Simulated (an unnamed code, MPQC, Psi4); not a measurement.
# The cost of calculations on SiHSCl

SiHSCl (SMILES S[Si]Cl) has 4 atoms, and is taken here as neutral and with spin multiplicity 1. A run at the CCSD(T)/def2-QZVPP level (240 basis functions) took 6.5 s in the unnamed code, on 4 threads of an AMD EPYC 9R45 (Zen 5).

Neighbour distances: Si–Cl 2.09 Å, Si–S 2.13 Å, S–H 1.35 Å. Single points, computed with the unnamed code. Each run used 4 threads of an AMD EPYC 9R45 (Zen 5).

| Method | Basis | Energy (hartree) | Correlation energy (hartree) | HOMO–LUMO gap (eV) | Dipole (D) | Wall time | Notes |
| --- | --- | --- | --- | --- | --- | --- | --- |
| LDA | def2-TZVPP (140 functions) | −1144.56076 | – | 2.88 | – | 0.20 s |  |
| revPBE-D4 | def2-TZVPP (140 functions) | −1148.37072 | – | 2.95 | – | 0.30 s |  |
| B97M-V | def2-TZVPP (140 functions) | −1148.27852 | – | 3.35 | – | 0.90 s |  |
| r²SCAN-D4 | def2-TZVPP (140 functions) | −1148.48801 | – | 3.20 | 1.63 | 0.65 s | also forces |
| HSE06-D4 | def2-TZVPP (140 functions) | −1148.14329 | – | 3.98 | – | 0.40 s |  |
| PBE0-D4 | def2-TZVPP (140 functions) | −1148.16469 | – | 4.75 | – | 0.35 s |  |
| r²SCANh-D4 | def2-TZVPP (140 functions) | −1148.48235 | – | 3.89 | – | 0.60 s |  |
| PBE-QIDH | def2-TZVPP (140 functions) | −1147.90161 | – | – | – | 0.65 s | 15 frozen orbitals |
| RPA@PBE | def2-TZVPP (140 functions) | −1147.38544 | −0.79554 | – | – | 0.50 s | 15 frozen orbitals |
| CCSD(T) | def2-TZVPP (140 functions) | −1147.16262 | −0.53142 | – | – | 1.2 s | 15 frozen orbitals |
| CCSD(T) | def2-QZVPP (240 functions) | −1147.23839 | −0.57464 | – | – | 6.5 s | 15 frozen orbitals |

No ratio to LDA/def2-TZVPP is drawn for the higher levels, because of different settings or a very short run.

Neighbour distances: Si–Cl 2.09 Å, Si–S 2.13 Å, S–H 1.35 Å. Single points, run with Psi4 1.11. Settings: density fitting.

| Method | Basis | Energy (hartree) | Correlation energy (hartree) | HOMO–LUMO gap (eV) | Dipole (D) | Notes |
| --- | --- | --- | --- | --- | --- | --- |
| PBE-D4 | def2-TZVPP (140 functions) | −1148.07409 | – | 2.93 | 1.58 |  |
| r²SCAN-D4 | def2-TZVPP (140 functions) | −1148.48799 | – | 3.20 | 1.63 |  |
| B3LYP-D4 | def2-TZVPP (140 functions) | −1148.63234 | – | 4.41 | 1.71 |  |
| MP2 | def2-QZVPP (240 functions) | −1147.17191 | −0.50829 | – | – | 15 frozen orbitals; density fitting for correlation |
| CCSD(T) | def2-TZVPP (140 functions) | −1147.16340 | −0.53230 | – | – | 15 frozen orbitals; density fitting for correlation |

No ratio to PBE-D4/def2-TZVPP is drawn for the higher levels, since the runs differ in hardware or settings.

Another geometry was used too. Neighbour distances: Si–Cl 2.04 Å, Si–S 2.19 Å, S–H 1.33 Å. Single points with forces, run with MPQC 2.3.1. Settings: started from an earlier run. Each one ran with 1 thread of an Arm Neoverse V2.

| Method | Basis | Energy (hartree) | Correlation energy (hartree) | HOMO–LUMO gap (eV) | Notes |
| --- | --- | --- | --- | --- | --- |
| HF | 3-21G (41 functions) | −1140.86930 | – | 9.80 |  |
| PBE0 | 3-21G (41 functions) | −1142.36374 | – | 4.43 |  |
| MP2 | 6-31G (41 functions) | −1146.57040 | −0.13548 | – | 15 frozen orbitals |

No ratio to HF/3-21G is drawn for PBE0/3-21G or MP2/6-31G, because of different settings or a start from an earlier run.

The CCSD(T)/def2-QZVPP run was launched with `dft run in.yaml --threads 4 --pin off --events-out ev --progress --plain --max-ram 10444MiB`.

Each time is the wall time of a single run on a shared host, where other jobs can slow it. The times of the unnamed code are those of a development build of December 2026. Unless noted, its times include a search for a lower state from other starts. Results belong to these settings; their convergence is not shown here.
